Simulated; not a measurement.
# What PBE and HSE06 cost for Ga12AlO18

The system is a supercell of composition Ga12AlO18 with a charge of +1 per cell. A run at the HSE06 level (31 atoms, 1×1×1 shifted k mesh) finished in 13 s, on 8 threads of an Intel Xeon 6975P-C (Granite Rapids), building on an earlier run. Every run below took under a minute.

Cell: 31 atoms, edges of 9.250, 5.877 and 6.416 Å, angles of 103.3°, 103.9° and 90°, 10.61 Å³ per atom. Single points with forces, run with an electronic-structure code. Settings: a 1×1×1 shifted k mesh; no spin polarisation. Each run used 8 threads of an Intel Xeon 6975P-C (Granite Rapids).

| Method | Basis | Gap (eV) | Largest force (eV/Å) | Wall time | Notes |
| --- | --- | --- | --- | --- | --- |
| LDA | PAW (an earlier set), 420 eV | 1.57 | 0.304 | 1.4 s |  |
| PBE | PAW (an earlier set), 550 eV | 1.66 | 0.015 | 1.8 s |  |
| r²SCAN | PAW (an earlier set), 500 eV | 1.93 | 0.261 | 2.2 s |  |
| HSE06 | PAW (an earlier set), 420 eV | 2.69 | 0.356 | 13 s | started from an earlier run; also populations and analysis of states |

No ratio to PBE is drawn for r²SCAN or HSE06, since the runs differ in settings. The gap is 1.12 eV wider with HSE06 than with LDA. At one k point in this cell, the results of HSE06 may be off.

The HSE06 run was launched with `dft run input.yaml --threads 8 --pin off --max-ram 19783MiB --backend cpu --events-out ev --progress --plain --runs-dir out`.

Times are wall-clock times, each measured once on a shared host, where other jobs can slow it. The times of the program are those of a development build of December 2026. Gaps lie between the cell's highest filled and lowest empty level on the k mesh. The 1×1×1 mesh is coarse, and a denser one would cost more. The results hold for the settings shown, and need not be converged.
